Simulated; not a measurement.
# How long does r²SCAN take for B2H2S2F4?

B2H2S2F4 (SMILES FB(F)SB(F)F.S) has 10 atoms, and is taken here as neutral and with spin multiplicity 1. A run at the r²SCAN-D4/def2-SVP level (130 basis functions) finished in 2.7 s, on 2 threads of an Arm Neoverse V2. Every run below took under ten seconds.

Neighbour distances: B–S 1.79 to 1.87 Å, B–F 1.31 to 1.33 Å, S–H 1.33 Å. No bond of normal length joins B2SF4 and H2S, which come within 2.43 Å. Single points, computed with an electronic-structure code. Each one ran with 2 threads of an Arm Neoverse V2.

| Method | Basis | Energy (hartree) | HOMO–LUMO gap (eV) | Wall time | Notes |
| --- | --- | --- | --- | --- | --- |
| r²SCAN-D4 | def2-SVP (130 functions) | −1246.11222 | 6.41 | 2.7 s | no search from other starts |
| HF | STO-3G (50 functions) | −1228.69424 | – | 0.26 s |  |

No ratio is drawn from the two times, since the runs differ in settings.

The r²SCAN-D4/def2-SVP run was launched with `dft run input.yaml --threads 2 --pin off --max-ram 6090MiB --events-out events.jsonl --progress --plain --runs-dir runs`.

Times are wall-clock times, each measured once on a shared host, where other jobs can slow it. The times of the program are those of a development build of December 2026. Unless noted, its times include a search for a lower state from other starts. The results hold for the settings shown, and need not be converged.
